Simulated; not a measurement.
Si2NF2 at 3 levels of theory: results, times and hardware

Si2NF2 (SMILES F[Si][N+]#[Si]F) has 5 atoms, and is taken here with a charge of +1 and with spin multiplicity 1. A run at the MP2/def2-TZVPP level (177 basis functions) finished in 5.7 s, on 1 thread of an Intel Xeon 6975P-C (Granite Rapids). Every run below took under ten seconds.

Neighbour distances: Si–F 1.59 Å, Si–N 1.64 Å. Single points, computed with an electronic-structure code. Hardware for each run: 1 thread of an Intel Xeon 6975P-C (Granite Rapids).

Method  Basis                       Energy (hartree)  Correlation energy (hartree)  HOMO–LUMO gap (eV)  Wall time  Notes
PBE0    def2-TZVPD (203 functions)  −832.79820        –                             2.60                6.0 s      also forces
MP2     def2-TZVPP (177 functions)  −831.96581        −0.91567                      –                   5.7 s      13 frozen orbitals

No cost ratio is given, since the runs differ in settings.

Another geometry was used too. Neighbour distances: Si–F 1.57 Å, Si–N 1.66 Å. Single point, run with an electronic-structure code. Settings: def2-SVP (78 functions); no search from other starts. r²SCAN-D4 took 0.98 s on 1 thread of an Intel Xeon 6975P-C (Granite Rapids). Result: energy −832.60704 hartree, HOMO–LUMO gap 1.51 eV.

The MP2/def2-TZVPP run was launched with:
    dft run input.yaml --threads 1 --pin off --max-ram 2610MiB --events-out events.jsonl --progress --plain --runs-dir runs

Times are wall-clock times, each measured once on a shared host, where other jobs can slow it. The program was a development build of December 2026, and later builds may differ in speed. Unless noted, its times include a search for a lower state from other starts. The results hold for the settings shown, and need not be converged.
